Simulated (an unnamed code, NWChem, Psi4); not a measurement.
# What PBE and CCSD(T) cost for BrCl

BrCl (SMILES ClBr) has 2 atoms, and is taken here as neutral and with spin multiplicity 1. A run at the CCSD(T)/def2-TZVPPD level (108 basis functions) finished in 12 s in the unnamed code, on 1 thread of an Arm Neoverse V1.

Neighbour distances: Br–Cl 2.14 Å. Single points, run with the unnamed code.

| Method | Basis | Energy (hartree) | Correlation energy (hartree) | HOMO–LUMO gap (eV) | Wall time | Hardware | Notes |
| --- | --- | --- | --- | --- | --- | --- | --- |
| BLYP | def2-TZVPPD (108 functions) | −3034.37807 | – | 2.61 | 4.8 s | 1 thread, Arm Neoverse V1 |  |
| PBE | def2-TZVPPD (108 functions) | −3033.77901 | – | 2.66 | 4.5 s | 1 thread, Arm Neoverse V1 |  |
| r²SCAN | def2-TZVPPD (108 functions) | −3034.30059 | – | 3.04 | 9.6 s | 1 thread, Arm Neoverse V1 |  |
| HF | def2-TZVPPD (108 functions) | −3031.90362 | – | 11.71 | 2.5 s | 1 thread, Arm Neoverse V1 |  |
| HSE06 | def2-TZVPPD (108 functions) | −3033.89681 | – | 4.19 | 6.3 s | 1 thread, Arm Neoverse V1 |  |
| PBE0 | def2-TZVPPD (108 functions) | −3033.89985 | – | 4.98 | 5.7 s | 1 thread, Arm Neoverse V1 |  |
| ωB97M-V | def2-TZVPPD (108 functions) | −3034.18246 | – | 9.35 | 44 s | 1 thread, Arm Neoverse V1 |  |
| PBE-QIDH | def2-TZVPPD (108 functions) | −3033.50421 | – | – | 8.4 s | 1 thread, Arm Neoverse V1 | 14 frozen orbitals |
| MP2 | def2-TZVPPD (108 functions) | −3032.36990 | −0.46627 | – | 3.3 s | 1 thread, Arm Neoverse V1 | 14 frozen orbitals |
| RPA@PBE | def2-TZVPPD (108 functions) | −3032.60037 | −0.72468 | – | 7.5 s | 1 thread, Arm Neoverse V1 | 14 frozen orbitals |
| CCSD(T) | def2-TZVPPD (108 functions) | −3032.41115 | −0.50753 | – | 12 s | 1 thread, Arm Neoverse V1 | 14 frozen orbitals |
| CCSDT | STO-3G (27 functions) | −2999.25164 | −0.02534 | – | 0.46 s | 1 thread, Intel Xeon Platinum 8259CL (Cascade Lake) | 14 frozen orbitals |
| CCSDT(Q) | STO-3G (27 functions) | −2999.25164 | −0.02534 | – | 0.50 s | 1 thread, Intel Xeon Platinum 8259CL (Cascade Lake) | 14 frozen orbitals |
| CCSDTQ | STO-3G (27 functions) | −2999.25164 | −0.02534 | – | 13 s | 1 thread, Intel Xeon Platinum 8259CL (Cascade Lake) | 14 frozen orbitals |
| full CI | STO-3G (27 functions) | −2999.24551 | – | – | 0.18 s | 1 thread, Arm Neoverse V1 | 14 frozen orbitals; density fitting; also forces |

With matching settings and hardware, PBE-QIDH/def2-TZVPPD took about 1.9 times as long as PBE/def2-TZVPPD, MP2/def2-TZVPPD about 0.73 times and RPA@PBE/def2-TZVPPD about 1.7 times. A ratio under one can come from fewer iterations or a quieter host. No ratio to PBE/def2-TZVPPD is drawn for some of the others, since the runs differ in hardware or settings. MP2/def2-TZVPPD gives 92 % of the correlation energy of CCSD(T)/def2-TZVPPD.

Neighbour distances at the start: Br–Cl 2.13 Å. Geometry optimisations, run with the unnamed code.

| Method | Basis | Energy (hartree) | Correlation energy (hartree) | Dipole (D) | Wall time | Hardware | Notes |
| --- | --- | --- | --- | --- | --- | --- | --- |
| PBE-D4 | def2-TZVPP (90 functions) | −3033.77857 | – | 0.45 | 2.3 s | 2 threads, Intel Xeon Platinum 8488C (Sapphire Rapids) |  |
| r²SCAN-D4 | def2-TZVPP (90 functions) | −3034.29937 | – | 0.45 | 4.0 s | 2 threads, Intel Xeon Platinum 8488C (Sapphire Rapids) |  |
| B3LYP-D4 | def2-TZVPP (90 functions) | −3034.39324 | – | 0.48 | 3.7 s | 2 threads, Intel Xeon Platinum 8488C (Sapphire Rapids) |  |
| B2PLYP | def2-TZVPP (90 functions) | −3033.83359 | – | – | 7.8 s | 2 threads, Intel Xeon Platinum 8488C (Sapphire Rapids) | 14 frozen orbitals |
| CCSD(T) | cc-pV(T+d)Z | −3032.41566 | −0.45758 | – | 1.7 min | 4 threads, AMD EPYC (Zen 3) | 14 frozen orbitals |

No ratio to PBE-D4/def2-TZVPP is drawn for the higher levels, because of different hardware or settings or possibly different numbers of steps.

Neighbour distances: Br–Cl 2.14 Å. Single points, run with Psi4 1.11. Settings: def2-TZVPPD (108 functions).

| Method | Energy (hartree) | Correlation energy (hartree) | HOMO–LUMO gap (eV) | Dipole (D) | Notes |
| --- | --- | --- | --- | --- | --- |
| revPBE | −3034.04804 | – | 2.69 | 0.43 | also forces |
| TPSS | −3034.27922 | – | 2.87 | 0.43 | also forces |
| HF | −3031.90362 | – | 11.71 | 0.50 |  |
| B3LYP | −3034.39262 | – | 4.46 | 0.46 | also forces |
| B2PLYP | −3033.83619 | – | – | – | 14 frozen orbitals; density fitting for correlation |
| MP2 | −3032.36990 | −0.46627 | – | – | 14 frozen orbitals |
| MP3 | −3032.39068 | −0.48706 | – | – | 14 frozen orbitals |
| CCSD(T) | −3032.41115 | −0.50753 | – | – | 14 frozen orbitals |

MP2 gives 92 % of the correlation energy of CCSD(T).

The geometry is the same as just above. Single points, computed with NWChem 7.3.0. Settings: def2-TZVPPD (108 functions).

| Method | Energy (hartree) | Correlation energy (hartree) | HOMO–LUMO gap (eV) | Dipole (D) | Notes |
| --- | --- | --- | --- | --- | --- |
| BLYP | −3034.37807 | – | 2.61 | 0.44 | also forces |
| r²SCAN | −3034.30059 | – | 3.04 | 0.43 | also forces |
| HF | −3031.90362 | – | – | – | also forces |
| PBE0 | −3033.89985 | – | 4.98 | 0.45 | also forces |
| B2PLYP | −3033.83617 | – | – | – | 14 frozen orbitals |
| MP2 | −3032.36990 | −0.46627 | – | – | 14 frozen orbitals; also forces |
| CCSD(T) | −3032.41115 | −0.50753 | – | – | 14 frozen orbitals |

MP2 gives 92 % of the correlation energy of CCSD(T).

The CCSD(T)/def2-TZVPPD (unnamed code) run was launched with `dft run run.yaml --threads 1 --pin off --max-ram 3480MiB --events-out events.jsonl --progress --plain --runs-dir runs`.

Each time is the wall time of a single run on a host shared with other jobs, which makes it rough. The times of the unnamed code are those of a development build of December 2026. Unless noted, its times include a search for a lower state from other starts. Results belong to these settings; their convergence is not shown here.
